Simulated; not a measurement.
# Al4Sb3: results and run times by method

Al4Sb3 has 7 atoms, and is taken here as neutral and with spin multiplicity 2. A run at the MP2/def2-TZVP level (298 basis functions) took 35 s, on 4 threads of an Arm Neoverse V1, building on an earlier run.

Neighbour distances: Al–Sb 2.57 Å, Al–Al 2.78 Å. No bond of normal length joins Al3Sb3 and Al, which come within 3.22 Å. Single points, computed with an electronic-structure code. Settings: def2-TZVP (298 functions); unrestricted; no search from other starts; core potential; started from an earlier run. Each one ran with 4 threads of an Arm Neoverse V1.

| Method | Energy (hartree) | Correlation energy (hartree) | Dipole (D) | Wall time | Notes |
| --- | --- | --- | --- | --- | --- |
| PBE-D4 | −1690.16314 | – | – | 12 s |  |
| r²SCAN-D4 | −1690.85498 | – | 0.76 | 32 s | also forces |
| LC-ωPBE | −1690.34434 | – | – | 36 s |  |
| PBE0-D4 | −1690.26608 | – | – | 43 s |  |
| r²SCAN0-D4 | −1690.74215 | – | – | 60 s |  |
| MP2 | −1686.91012 | −1.33039 | – | 35 s | 32 frozen orbitals |

No ratio to PBE-D4 is drawn for the higher levels, because of different settings or a start from an earlier run.

The MP2 run was launched with `dft run in.yaml --threads 4 --pin off --events-out ev --progress --plain --max-ram 6963MiB`.

Each time is the wall time of a single run on a shared host, where other jobs can slow it. The times of the program are those of a development build of December 2026. The results hold for the settings shown, and need not be converged.
